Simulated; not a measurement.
# How long does CCSD(T) take for NaNH2S?

NaNH2S (SMILES [NH]1[Na-][SH+]1) has 5 atoms, and is taken here as neutral and with spin multiplicity 1. A run at the CCSD(T)/def2-TZVPP level (133 basis functions) finished in 26 s, on 1 thread of an Arm Neoverse V1.

Neighbour distances include: Na–S 2.67 Å, N–S 1.68 Å, Na–N 2.05 Å, S–H 1.36 Å. Single points, run with an electronic-structure code. Hardware for each run: 1 thread of an Arm Neoverse V2.

| Method | Basis | Energy (hartree) | HOMO–LUMO gap (eV) | Wall time | Notes |
| --- | --- | --- | --- | --- | --- |
| r²SCAN-D4 | def2-SVP (57 functions) | −616.09758 | 2.12 | 1.5 s | no search from other starts |
| HF | STO-3G (25 functions) | −607.86817 | – | 0.10 s |  |

No ratio is drawn from the two times, since the runs differ in settings.

Another geometry was used too. Neighbour distances include: Na–S 2.71 Å, N–S 1.72 Å, Na–N 2.09 Å, S–H 1.39 Å. Single point, run with an electronic-structure code. Settings: def2-TZVPP (133 functions). CCSD(T) (7 frozen orbitals) took 26 s on 1 thread of an Arm Neoverse V1. Result: energy −615.62940 hartree, correlation energy −0.62131 hartree.

The CCSD(T)/def2-TZVPP run was launched with `dft run input.yaml --threads 1 --pin off --max-ram 2610MiB --events-out events.jsonl --progress --plain --runs-dir runs`.

Each time is the wall time of a single run on a host shared with other jobs, which makes it rough. The program was a development build of December 2026, and later builds may differ in speed. Unless noted, its times include a search for a lower state from other starts. Results belong to these settings; their convergence is not shown here.
